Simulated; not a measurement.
The cost of calculations on ZnNH3O

ZnNH3O (SMILES [NH2][Zn][OH]) has 6 atoms, and is taken here as neutral and with spin multiplicity 3, which need not be its ground state. A run at the CCSD(T)/def2-SVP level (74 basis functions) needed 24 s, on 1 thread of an AMD EPYC 9R45 (Zen 5). Every run below took under a minute.

Neighbour distances: Zn–O 1.77 Å, Zn–N 1.81 Å, O–H 0.96 Å, N–H 1.01 Å. Single points, run with an electronic-structure code. Settings: unrestricted. Each one ran with 1 thread of an AMD EPYC 9R45 (Zen 5).

Method   Basis                    Energy (hartree)  Correlation energy (hartree)  Wall time  Notes
PBE      def2-SVP (74 functions)  −1910.25027       –                             6.0 s
SVWN5    def2-SVP (74 functions)  −1906.78182       –                             2.7 s
r²SCAN   def2-SVP (74 functions)  −1910.58391       –                             14 s
HF       def2-SVP (74 functions)  −1908.37298       –                             1.9 s
B3LYP    6-31G* (72 functions)    −1910.75019       –                             8.1 s
PBE0     def2-SVP (74 functions)  −1910.26683       –                             7.2 s
MP2      def2-SVP (74 functions)  −1909.07656       −0.70358                      2.1 s      7 frozen orbitals
CCSD(T)  def2-SVP (74 functions)  −1909.09085       −0.71787                      24 s       7 frozen orbitals

No ratio to PBE/def2-SVP is drawn for the higher levels, because of different settings or searches for a lower state. MP2/def2-SVP gives 98 % of the correlation energy of CCSD(T)/def2-SVP.

The CCSD(T)/def2-SVP run was launched with:
    dft run in.yaml --threads 1 --pin off --max-ram 2610MiB --events-out events.jsonl --progress --plain --runs-dir runs

Each time is the wall time of a single run on a shared host, where other jobs can slow it. The times of the program are those of a development build of December 2026. Unless noted, its times include a search for a lower state from other starts. Results belong to these settings; their convergence is not shown here.
